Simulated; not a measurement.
# Al48N47HO at 5 levels of theory: results, times and hardware

The system is a supercell of composition Al48N47HO. A run at the HSE06 level (97 atoms, 1×1×1 shifted k mesh) took 37 s, on one NVIDIA H100 GPU and 2 threads of an AMD EPYC 7R13 (Zen 3). Every run below took under a minute.

Cell: 97 atoms, edges of 9.341, 10.787 and 9.967 Å, angles of 90°, 10.35 Å³ per atom. Single points with forces, populations and analysis of states, computed with an electronic-structure code. Settings: a 1×1×1 shifted k mesh; no spin polarisation; symmetry off.
- LDA (plane waves to 420 eV with PAW): 4.5 s on one NVIDIA H100 GPU and 5 threads of an AMD EPYC 7R13 (Zen 3); gap 4.01 eV, largest force 0.050 eV/Å
- PBE (plane waves to 420 eV with PAW): 13 s on one NVIDIA H100 GPU and 5 threads of an AMD EPYC 7R13 (Zen 3); gap 4.11 eV, largest force 0.071 eV/Å
- r²SCAN (plane waves to 500 eV with PAW): 10 s on one NVIDIA H100 GPU and 5 threads of an AMD EPYC 7R13 (Zen 3); gap 4.71 eV, largest force 0.207 eV/Å
- HSE06 (plane waves to 420 eV with PAW): 37 s on one NVIDIA H100 GPU and 2 threads of an AMD EPYC 7R13 (Zen 3); gap 5.42 eV, largest force 0.139 eV/Å
- PBE0 (plane waves to 420 eV with PAW): 28 s on one NVIDIA H100 GPU and 5 threads of an AMD EPYC 7R13 (Zen 3); gap 6.17 eV, largest force 0.141 eV/Å

No ratio to PBE is drawn for r²SCAN, HSE06 or PBE0, because of different hardware or settings or a GPU on a shared host. The gap is 1.31 eV wider with HSE06 than with PBE.

The HSE06 run was launched with `dft run in.yaml --threads 2 --pin off --max-ram 19000MiB --runs-dir r --events-out ev --progress --plain --backend cuda --devices 0, --max-vram 18GiB`.

Each time is the wall time of a single run on a shared host, where other jobs can slow it. Other jobs may have used the GPU too. The program was a development build of December 2026, and later builds may differ in speed. Gaps lie between the cell's highest filled and lowest empty level on the k mesh. Results belong to these settings; their convergence is not shown here.
